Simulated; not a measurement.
W3B3 at 8 levels of theory: results, times and hardware

W3B3 has 6 atoms, and is taken here as neutral and with spin multiplicity 2. A run at the CCSD(T)/def2-SVP level (138 basis functions) finished in 6.1 min, on 4 threads of an Arm Neoverse V1, building on an earlier run. Every run below took under ten minutes.

Neighbour distances: W–W 2.42 to 2.82 Å, W–B 2.05 to 2.25 Å, B–B 1.74 Å. Single points, computed with an electronic-structure code. Settings: unrestricted; no search from other starts; core potential; started from an earlier run. Each one ran with 4 threads of an Arm Neoverse V1.

Method        Basis                      Energy (hartree)  Correlation energy (hartree)  Dipole (D)  Wall time  Notes
PBE-D4        def2-TZVP (213 functions)  −275.75858        –                             2.84        9.0 s      also forces
r²SCAN-D4     def2-TZVP (213 functions)  −275.76927        –                             –           21 s
BHLYP-D4      def2-TZVP (213 functions)  −275.17831        –                             –           35 s
CAM-B3LYP-D4  def2-TZVP (213 functions)  −275.39540        –                             –           40 s
PBE0-D4       def2-TZVP (213 functions)  −275.56525        –                             –           13 s
PBE-QIDH      def2-TZVP (213 functions)  −275.21835        –                             –           28 s       3 frozen orbitals
MP2           def2-TZVP (213 functions)  −274.53066        −1.62699                      –           12 s       3 frozen orbitals
CCSD(T)       def2-SVP (138 functions)   −274.15155        −1.37938                      –           6.1 min    3 frozen orbitals

No ratio to PBE-D4/def2-TZVP is drawn for the higher levels, since the runs differ in settings. ⟨S²⟩ of the unrestricted determinant reaches 2.89, against 0.75 for a pure spin state. The T1 diagnostic reaches 0.083, so coupled cluster is less dependable here than usual.

The CCSD(T)/def2-SVP run was launched with:
    dft run in.yaml --threads 4 --pin off --events-out ev --progress --plain --max-ram 4787MiB

Times are wall-clock times, each measured once on a host shared with other jobs, which makes it rough. The times of the program are those of a development build of December 2026. The results hold for the settings shown, and need not be converged.
